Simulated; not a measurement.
# How long does CCSD(T) take for C3H9Co?

C3H9Co (SMILES [CH3][Co]([CH3])[CH3]) has 13 atoms, and is taken here as neutral and with spin multiplicity 1. A run at the CCSD(T)/pc-1 level (118 basis functions) finished in 85 s, on 1 thread of an Intel Xeon at 2.7 GHz.

Neighbour distances: Co–C 1.88 Å, C–H 1.09 to 1.10 Å. Single points, run with an electronic-structure code. Hardware for each run: 1 thread of an Intel Xeon at 2.7 GHz.

| Method | Basis | Energy (hartree) | Correlation energy (hartree) | HOMO–LUMO gap (eV) | Dipole (D) | Wall time | Notes |
| --- | --- | --- | --- | --- | --- | --- | --- |
| HF | def2-SVP (118 functions) | −1499.72783 | – | 11.93 | 2.94 | 22 s | also forces |
| B3LYP | 6-31G* (99 functions) | −1502.29149 | – | 4.70 | 1.23 | 28 s | also forces |
| HSE06-D4 | def2-mTZVPP (135 functions) | −1502.07050 | – | – | 1.31 | 11 s | also forces |
| PBE0 | def2-SVP (118 functions) | −1501.76282 | – | 5.42 | 1.49 | 27 s | also forces |
| CCSD(T) | pc-1 (118 functions) | −1500.85407 | −0.97107 | – | – | 85 s | 8 frozen orbitals; low accuracy setting |

No ratio to HF/def2-SVP is drawn for the higher levels, since the runs differ in settings. The T1 diagnostic reaches 0.052, so coupled cluster is less dependable here than usual.

The CCSD(T)/pc-1 run was launched with `dft run input.yaml --threads 1 --pin off --max-ram 3480MiB --events-out events.jsonl --progress --plain --runs-dir runs`.

Times are wall-clock times, each measured once on a shared host, where other jobs can slow it. The program was a development build of December 2026, and later builds may differ in speed. Unless noted, its times include a search for a lower state from other starts. Results belong to these settings; their convergence is not shown here.
